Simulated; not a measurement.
# The cost of calculations on RbMgCl3

The system is a crystal of composition RbMgCl3. A run at the HSE06 level (5 atoms, 4×4×4 k mesh) finished in 52 s, on 2 threads of an Arm Neoverse V1. Every run below took under a minute.

Cell: 5 atoms, space group Pm-3m, edges of 5.004 Å, angles of 90°, 25.06 Å³ per atom. Single points with forces and stress, run with an electronic-structure code. Settings: no spin polarisation.
- PBE (plane waves to 420 eV with PAW; 6×6×6 mesh; also bands on a path and fields on a grid): 2.8 s on 2 threads of an Arm Neoverse V1; gap 4.30 eV, pressure 1.2 GPa
- r²SCAN (plane waves to 500 eV with PAW; 4×4×4 mesh): 3.1 s on 2 threads of an Arm Neoverse V2; gap 5.17 eV, pressure 0.0 GPa
- HSE06 (plane waves to 420 eV with PAW; 4×4×4 mesh; also bands on a path): 52 s on 2 threads of an Arm Neoverse V1; gap 5.71 eV, pressure 0.4 GPa

No ratio to PBE is drawn for r²SCAN or HSE06, since the runs differ in hardware or settings.

The HSE06 run was launched with `dft run input.yaml --threads 2 --pin off --max-ram 2211MiB --backend cpu --events-out ev --progress --plain --runs-dir out`.

Times are wall-clock times, each measured once on a host shared with other jobs, which makes it rough. The times of the program are those of a development build of December 2026. Gaps are read on the k mesh, which can miss the band edges. The results hold for the settings shown, and need not be converged.
